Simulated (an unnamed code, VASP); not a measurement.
# What HSE06 cost for Li32S3O13

The system is a periodic cell of composition Li32S3O13. A run at the HSE06 level (96 atoms, 1×1×1 k mesh) finished in 2.6 min in the unnamed code, on 7 threads of an Arm Neoverse V2.

Cell: 96 atoms, space group P1, edges of 9.614 Å, angles of 90°, 9.26 Å³ per atom. Single point with forces, populations and analysis of states, computed with the unnamed code. Settings: plane waves to 420 eV with PAW; a 1×1×1 k mesh; no spin polarisation. HSE06 took 2.6 min on 7 threads of an Arm Neoverse V2. Result: gap 5.19 eV, largest force 0.052 eV/Å.

The cell is the same as above. Single point with forces and stress, run with VASP 6.6.1. Settings: plane waves to 750 eV with PAW (Li_sv, O, S); a 1×1×1 shifted k mesh; no spin polarisation; symmetry off. PBEsol result: gap 4.36 eV, pressure 0.0 GPa, largest force 0.029 eV/Å.

The HSE06 run was launched with `dft run in.yaml --threads 7 --pin off --max-ram 13300MiB --runs-dir r --events-out ev --progress --plain`.

Times are wall-clock times, each measured once on a host shared with other jobs, which makes it rough. The unnamed code was a development build of December 2026, and later builds may differ in speed. Gaps are read on the k mesh, which can miss the band edges. Results belong to these settings; their convergence is not shown here.
